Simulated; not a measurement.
CH3ILi: results and run times by method

CH3ILi (SMILES CI.[Li+]) has 6 atoms, and is taken here with a charge of +1 and with spin multiplicity 1. A run at the CCSD(T)/def2-TZVPPD level (169 basis functions) took 27 s, on 2 threads of an Intel Xeon Platinum 8375C (Ice Lake). Every run below took under a minute.

Neighbour distances: C–I 2.15 Å, C–H 1.08 to 1.09 Å. No bond of normal length joins Li and CH3I, which come within 3.82 Å. Single points, computed with an electronic-structure code. Settings: def2-TZVPPD (169 functions); core potential. Each one ran with 2 threads of an Intel Xeon Platinum 8375C (Ice Lake).

Method     Energy (hartree)  Correlation energy (hartree)  HOMO–LUMO gap (eV)  Wall time  Notes
PBE-D4     −344.84281        –                             –                   1.8 s
r²SCAN-D4  −345.02312        –                             –                   3.6 s
B3LYP-D4   −345.04744        –                             –                   2.9 s
PBE0-D4    −344.88079        –                             4.88                2.5 s
ωB97M-V    −344.88082        –                             –                   6.5 s
CCSD(T)    −344.26728        −0.72214                      –                   27 s       5 frozen orbitals

At the same numerical settings on the same kind of machine, r²SCAN-D4 took about 2.0 times as long as PBE-D4, ωB97M-V about 3.6 times and CCSD(T) about 15 times.

The CCSD(T) run was launched with:
    dft run in.yaml --threads 2 --pin off --events-out ev --progress --plain --max-ram 5222MiB

Each time is the wall time of a single run on a shared host, where other jobs can slow it. The times of the program are those of a development build of December 2026. Unless noted, its times include a search for a lower state from other starts. Results belong to these settings; their convergence is not shown here.
